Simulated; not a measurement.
# CH5AlBeSn at 2 levels of theory: results, times and hardware

CH5AlBeSn has 9 atoms, and is taken here as neutral and with spin multiplicity 1. A run at the r²SCAN-D4/def2-SVP level (92 basis functions) needed 5.7 s, on 1 thread of an Intel Xeon at 2.5 GHz (Skylake/Cascade Lake). Every run below took under ten seconds.

Neighbour distances include: Sn–C 2.27 Å, Be–Sn 2.58 Å, Al–C 1.97 Å, Be–Al 2.30 Å. Single points, computed with an electronic-structure code. Hardware for each run: 1 thread of an Intel Xeon at 2.5 GHz (Skylake/Cascade Lake).
- r²SCAN-D4 (def2-SVP, 92 functions; no search from other starts; core potential): 5.7 s; energy −512.37675 hartree
- HF (STO-3G, 51 functions): 2.8 s; energy −6256.94968 hartree

No cost ratio is given, since the runs differ in settings.

The r²SCAN-D4/def2-SVP run was launched with `dft run input.yaml --threads 1 --pin off --max-ram 2610MiB --events-out events.jsonl --progress --plain --runs-dir runs`.

Times are wall-clock times, each measured once on a shared host, where other jobs can slow it. The times of the program are those of a development build of December 2026. Unless noted, its times include a search for a lower state from other starts. Results belong to these settings; their convergence is not shown here.
